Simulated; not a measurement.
# How long does HSE06 take for RuZn34O36?

The system is a supercell of composition RuZn34O36. A run at the HSE06 level (71 atoms, 1×1×1 k mesh) needed 22 min, on 8 threads of an Intel Xeon Platinum 8259CL (Cascade Lake), building on an earlier run.

Cell: 71 atoms, edges of 9.840, 9.840 and 10.588 Å, angles of 90°, 90° and 120°, 12.50 Å³ per atom. Single points with forces, run with an electronic-structure code. Settings: spin-polarised; total moment held. Hardware for each run: 8 threads of an Intel Xeon Platinum 8259CL (Cascade Lake).

| Method | Basis | k mesh | Gap (eV) | Largest force (eV/Å) | Net moment (μB) | Wall time | Notes |
| --- | --- | --- | --- | --- | --- | --- | --- |
| PBE | PAW (an earlier set), 420 eV | 1×1×1 | none | 0.015 | 2.00 | 6.1 s | started from an earlier run |
| r²SCAN | PAW (an earlier set), 500 eV | 2×2×2 shifted | 0.14 | 2.352 | 2.00 | 6.3 min |  |
| HSE06 | PAW (an earlier set), 420 eV | 1×1×1 | 0.56 | 2.742 | 2.00 | 22 min | started from an earlier run; also populations, field gradients and analysis of states |

No ratio to PBE is drawn for r²SCAN or HSE06, since the runs differ in settings. HSE06 gives a gap of 0.56 eV where PBE gives none.

The HSE06 run was launched with `dft run input.yaml --threads 8 --pin off --max-ram 19783MiB --backend cpu --events-out ev --progress --plain --runs-dir out`.

Times are wall-clock times, each measured once on a host shared with other jobs, which makes it rough. The times of the program are those of a development build of December 2026. With spin, its times can include a search for a lower state. Gaps lie between the cell's highest filled and lowest empty level on the k mesh. The 1×1×1 mesh is coarse, and a denser one would cost more. Results belong to these settings; their convergence is not shown here.
